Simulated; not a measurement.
# What PBE and PBE0 cost for C2H3BCl2

C2H3BCl2 has 8 atoms, and is taken here as neutral and with spin multiplicity 3, which need not be its ground state. A run at the PBE0-D4/def2-TZVP level (185 basis functions) needed 4.1 s, on 2 threads of an Intel Xeon 6975P-C (Granite Rapids). Every run below took under ten seconds.

Neighbour distances: B–Cl 1.76 to 1.77 Å, C–C 1.35 Å, B–C 1.55 Å, C–H 1.10 Å. Single points, run with an electronic-structure code. Settings: def2-TZVP (185 functions); unrestricted; no search from other starts. Hardware for each run: 2 threads of an Intel Xeon 6975P-C (Granite Rapids).
- PBE-D4 (started from an earlier run): 3.3 s; energy −1022.75284 hartree
- r²SCAN-D4 (started from an earlier run): 4.7 s; energy −1023.15348 hartree
- PBE0-D4: 4.1 s; energy −1022.84347 hartree

No ratio to PBE-D4 is drawn for r²SCAN-D4 or PBE0-D4, because of different settings or a start from an earlier run.

The PBE0-D4 run was launched with `dft run in.yaml --threads 2 --pin off --events-out ev --progress --plain --max-ram 4352MiB`.

Times are wall-clock times, each measured once on a shared host, where other jobs can slow it. The program was a development build of December 2026, and later builds may differ in speed. The results hold for the settings shown, and need not be converged.
